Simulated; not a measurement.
# Timings for GaPHO: PBE, CCSDT(Q) and more

GaPHO has 4 atoms, and is taken here as neutral and with spin multiplicity 4, which need not be its ground state. A run at the CCSDT(Q)/cc-pVDZ level (64 basis functions) finished in 74 s, on 1 thread of an Arm Neoverse V2. Every run below took under five minutes.

Neighbour distances: Ga–O 1.81 Å, P–O 1.60 Å, Ga–H 1.61 Å. Single points, computed with an electronic-structure code. Settings: cc-pVDZ (64 functions); unrestricted. Hardware for each run: 1 thread of an Arm Neoverse V2.

| Method | Energy (hartree) | Correlation energy (hartree) | Wall time | Notes |
| --- | --- | --- | --- | --- |
| BLYP | −2342.00091 | – | 6.5 s |  |
| PBE | −2341.40934 | – | 7.0 s |  |
| r²SCAN | −2341.86578 | – | 6.5 s |  |
| HF | −2339.38357 | – | 1.7 s |  |
| B3LYP | −2342.00521 | – | 3.3 s |  |
| HSE06 | −2341.46499 | – | 4.0 s |  |
| PBE0 | −2341.47530 | – | 3.6 s |  |
| B2PLYP | −2341.32910 | – | 3.6 s | 20 frozen orbitals |
| MP2 | −2339.68894 | −0.30537 | 1.1 s | 20 frozen orbitals |
| RPA@PBE | −2339.85760 | −0.52802 | 9.0 s | 20 frozen orbitals |
| CCSD(T) | −2339.72412 | −0.34055 | 5.5 s | 20 frozen orbitals |
| CCSDT(Q) | −2339.72611 | −0.34253 | 74 s | 20 frozen orbitals |

No ratio to PBE is drawn for the higher levels, because of searches for a lower state. CCSDT(Q) lies 1.99 millihartree below CCSD(T).

The CCSDT(Q) run was launched with `dft run in.yaml --threads 1 --pin off --events-out ev --progress --plain --max-ram 2393MiB`.

Times are wall-clock times, each measured once on a shared host, where other jobs can slow it. The times of the program are those of a development build of December 2026. Unless noted, its times include a search for a lower state from other starts. The results hold for the settings shown, and need not be converged.
